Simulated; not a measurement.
# Timings for TiCr2: PBE and r²SCAN

The system is a crystal of composition TiCr2. A run at the r²SCAN level (3 atoms, 12×12×14 k mesh) took 24 s, on 1 thread of an Arm Neoverse V2.

Starting cell: 3 atoms, space group P6/mmm, edges of 3.968, 3.968 and 3.284 Å, angles of 90°, 90° and 120°, 14.93 Å³ per atom. Relaxation of cell and atoms, run with an electronic-structure code. Further output: populations. Settings: plane waves to 420 eV with PAW; a 6×6×6 k mesh; spin-polarised. PBE took 44 s on 1 thread of an Arm Neoverse V2. Result: relaxed volume 13.89 Å³/atom, no gap.

Another cell: 3 atoms, space group P6/mmm, edges of 4.436, 4.436 and 2.340 Å, angles of 90°, 90° and 120°, 13.29 Å³ per atom. Single point with forces and stress, run with an electronic-structure code. Settings: plane waves to 500 eV with PAW; a 12×12×14 k mesh; no spin polarisation. r²SCAN took 24 s on 1 thread of an Arm Neoverse V2. Result: no gap, pressure −3.4 GPa.

The r²SCAN run was launched with `dft run input.yaml --threads 1 --pin off --max-ram 2560MiB --backend cpu --events-out ev --progress --plain --runs-dir out`.

Each time is the wall time of a single run on a host shared with other jobs, which makes it rough. The program was a development build of December 2026, and later builds may differ in speed. Some runs may not have reached the lowest state. Results belong to these settings; their convergence is not shown here.
